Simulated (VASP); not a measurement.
# Zr2Au2S at 2 levels of theory: results, times and hardware

The system is a crystal of composition Zr2Au2S. A run at the HSE06 level (5 atoms, 3×3×2 k mesh) finished in 15 min in VASP, with 1 MPI rank on an Intel Xeon Platinum 8375C (Ice Lake).

Cell: 5 atoms, space group P-3m1, edges of 3.991, 3.991 and 7.098 Å, angles of 90°, 90° and 60°, 19.58 Å³ per atom. Single points with forces and stress, run with VASP 6.6.1. Settings: no spin polarisation.

| Method | Basis | k mesh | Gap (eV) | Pressure (GPa) | Largest force (eV/Å) | Wall time | Hardware | Notes |
| --- | --- | --- | --- | --- | --- | --- | --- | --- |
| PBE | PAW (Au, S, Zr_sv), 500 eV | 10×10×5 | none | 42.0 | 8.523 | 11 min | 1 MPI rank, AMD EPYC (Zen 3) | also fields on a grid |
| HSE06 | PAW (Au, S, Zr_sv), 400 eV | 3×3×2 | none | 40.3 | 9.270 | 15 min | 1 MPI rank, Intel Xeon Platinum 8375C (Ice Lake) |  |

No cost ratio is given, since the runs differ in hardware and settings. The forces show that the atoms are well away from equilibrium. The time of HSE06 includes a first step with PBE, which took 16 s.

Each step of the HSE06 run was launched with `mpirun -np 1 vasp_std > vasp.out`.

Times are wall-clock times, each measured once on a host shared with other jobs, which makes it rough. The 3×3×2 mesh is coarse, and a denser one would cost more. Results belong to these settings; their convergence is not shown here.
